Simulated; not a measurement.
# Timings for IrO2: PBE, HSE06 and more

The system is a crystal of composition IrO2. A run at the HSE06 level (12 atoms, 4×4×4 k mesh) needed 16 s, on 8 threads of an Intel Xeon 6975P-C (Granite Rapids).

Cell: 12 atoms, space group Pa-3, edges of 4.863 Å, angles of 90°, 9.58 Å³ per atom. Single points with forces and stress, run with an electronic-structure code. Settings: plane waves to 420 eV with PAW (an earlier set); no spin polarisation.
- PBEsol (12×12×12 mesh): 6.8 s on 8 threads of an Arm Neoverse V2; no gap, pressure 0.0 GPa, largest force 0.002 eV/Å
- HSE06 (4×4×4 mesh): 16 s on 8 threads of an Intel Xeon 6975P-C (Granite Rapids); no gap, pressure −2.5 GPa, largest force 0.100 eV/Å

No cost ratio is given, since the runs differ in hardware and settings.

Another cell: 12 atoms, space group Pa-3, edges of 4.903 Å, angles of 90°, 9.82 Å³ per atom. Single points with forces and stress, run with an electronic-structure code. Settings: no spin polarisation.
- PBE (plane waves to 420 eV with PAW (an earlier set); 4×4×4 mesh): 1.6 s on 8 threads of an Intel Xeon Platinum 8259CL (Cascade Lake); no gap, pressure 2.9 GPa, largest force 0.068 eV/Å
- r²SCAN (plane waves to 500 eV with PAW; 6×6×6 mesh; also bands on a path, fields on a grid and band characters): 21 s on 4 threads of an Arm Neoverse V2; no gap, pressure −4.6 GPa, largest force 0.083 eV/Å

No cost ratio is given, since the runs differ in hardware and settings.

The HSE06 run was launched with `dft run input.yaml --threads 8 --pin off --max-ram 22528MiB --backend cpu --events-out ev --progress --plain --runs-dir out`.

Each time is the wall time of a single run on a shared host, where other jobs can slow it. The program was a development build of December 2026, and later builds may differ in speed. Results belong to these settings; their convergence is not shown here.
